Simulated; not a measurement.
# Timings for Sn2Cl4: PBE, HSE06 and more

The system is a sheet of composition Sn2Cl4. A run at the HSE06 level (6 atoms, 2×6×1 k mesh) finished in 3.9 min, on 4 threads of an AMD EPYC 9R45 (Zen 5). Every run below took under five minutes.

Cell: 6 atoms, edges of 9.041, 4.235 and 30.100 Å, angles of 90°, 90° and 117.9°. Single points with forces and stress, computed with an electronic-structure code. Settings: no spin polarisation.

| Method | Basis | k mesh | Gap (eV) | Largest force (eV/Å) | Wall time | Hardware | Notes |
| --- | --- | --- | --- | --- | --- | --- | --- |
| PBE | PAW, 420 eV | 2×4×1 | 2.89 | 0.004 | 17 s | 1 thread, Arm Neoverse V2 |  |
| r²SCAN | PAW, 500 eV | 4×6×1 | 3.26 | 0.264 | 80 s | 4 threads, AMD EPYC 9R45 (Zen 5) | also bands on a path, DOS, Bader charges, populations and fields on a grid |
| HSE06 | PAW, 420 eV | 2×6×1 | 3.79 | 0.227 | 3.9 min | 4 threads, AMD EPYC 9R45 (Zen 5) | also bands on a path, DOS, populations and fields on a grid |

No ratio to PBE is drawn for r²SCAN or HSE06, since the runs differ in hardware and settings.

The HSE06 run was launched with `dft run input.yaml --threads 4 --pin off --max-ram 8192MiB --backend cpu --events-out ev --progress --plain --runs-dir out`.

Times are wall-clock times, each measured once on a host shared with other jobs, which makes it rough. The times of the program are those of a development build of December 2026. Gaps are read on the k mesh, which can miss the band edges. The results hold for the settings shown, and need not be converged.
